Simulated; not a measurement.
# C2H5S at 6 levels of theory: results, times and hardware

C2H5S has 8 atoms, and is taken here with a charge of −1 and with spin multiplicity 1. A run at the CCSD(T)/def2-TZVPPD level (210 basis functions) took 76 s, on 2 threads of an Arm Neoverse V1. Every run below took under five minutes.

Neighbour distances: C–S 1.54 to 1.85 Å, S–H 1.49 Å, C–H 1.09 to 1.10 Å. Single points, run with an electronic-structure code. Settings: def2-TZVPPD (210 functions). Each run used 2 threads of an Arm Neoverse V1.

| Method | Energy (hartree) | Correlation energy (hartree) | HOMO–LUMO gap (eV) | Wall time | Notes |
| --- | --- | --- | --- | --- | --- |
| PBE-D4 | −476.95868 | – | – | 2.7 s |  |
| r²SCAN-D4 | −477.15022 | – | – | 5.5 s |  |
| B3LYP-D4 | −477.25556 | – | – | 3.9 s |  |
| PBE0-D4 | −476.98329 | – | 3.23 | 3.7 s |  |
| ωB97M-V | −477.13361 | – | – | 13 s |  |
| CCSD(T) | −476.56667 | −0.65928 | – | 76 s | 7 frozen orbitals |

With matching settings and hardware, r²SCAN-D4 took about 2.1 times as long as PBE-D4, ωB97M-V about 4.7 times and CCSD(T) about 28 times. The highest filled level lies above zero in at least one run, where the extra charge is then held only by the finite basis.

The CCSD(T) run was launched with `dft run in.yaml --threads 2 --pin off --events-out ev --progress --plain --max-ram 4352MiB`.

Each time is the wall time of a single run on a host shared with other jobs, which makes it rough. The times of the program are those of a development build of December 2026. Unless noted, its times include a search for a lower state from other starts. The results hold for the settings shown, and need not be converged.
